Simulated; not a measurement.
# Si2NH3F2 at 4 levels of theory: results, times and hardware

Si2NH3F2 (SMILES F[Si]N[SiH2]F) has 8 atoms, and is taken here as neutral and with spin multiplicity 1. A run at the CCSD(T)/def2-SVP level (93 basis functions) took 7.2 s, on 1 thread of an Intel Xeon Platinum 8375C (Ice Lake).

Neighbour distances: Si–F 1.62 to 1.64 Å, Si–N 1.74 Å, Si–H 1.48 Å, N–H 1.02 Å. Single points, computed with an electronic-structure code. Each run used 1 thread of an Intel Xeon Platinum 8375C (Ice Lake).

| Method | Basis | Energy (hartree) | Correlation energy (hartree) | HOMO–LUMO gap (eV) | Dipole (D) | Wall time | Notes |
| --- | --- | --- | --- | --- | --- | --- | --- |
| PBE0 | def2-TZVPD (230 functions) | −835.02151 | – | 5.87 | 1.42 | 12 s | also forces |
| MP2 | def2-TZVPP (219 functions) | −834.17210 | −0.92708 | – | – | 6.6 s | 13 frozen orbitals |
| CCSD(T) | def2-SVP (93 functions) | −833.46414 | −0.76230 | – | – | 7.2 s | 13 frozen orbitals |

No ratio to PBE0/def2-TZVPD is drawn for MP2/def2-TZVPP or CCSD(T)/def2-SVP, since the runs differ in settings.

Another geometry was used too. Neighbour distances: Si–F 1.61 to 1.65 Å, Si–N 1.72 to 1.73 Å, Si–H 1.46 Å, N–H 1.01 Å. Single point, computed with an electronic-structure code. Settings: def2-SVP (93 functions); no search from other starts. r²SCAN-D4 took 2.2 s on 1 thread of an Intel Xeon Platinum 8375C (Ice Lake). Result: energy −834.81195 hartree, HOMO–LUMO gap 4.33 eV.

The CCSD(T)/def2-SVP run was launched with `dft run input.yaml --threads 1 --pin off --max-ram 2610MiB --events-out events.jsonl --progress --plain --runs-dir runs`.

Times are wall-clock times, each measured once on a shared host, where other jobs can slow it. The times of the program are those of a development build of December 2026. Unless noted, its times include a search for a lower state from other starts. The results hold for the settings shown, and need not be converged.
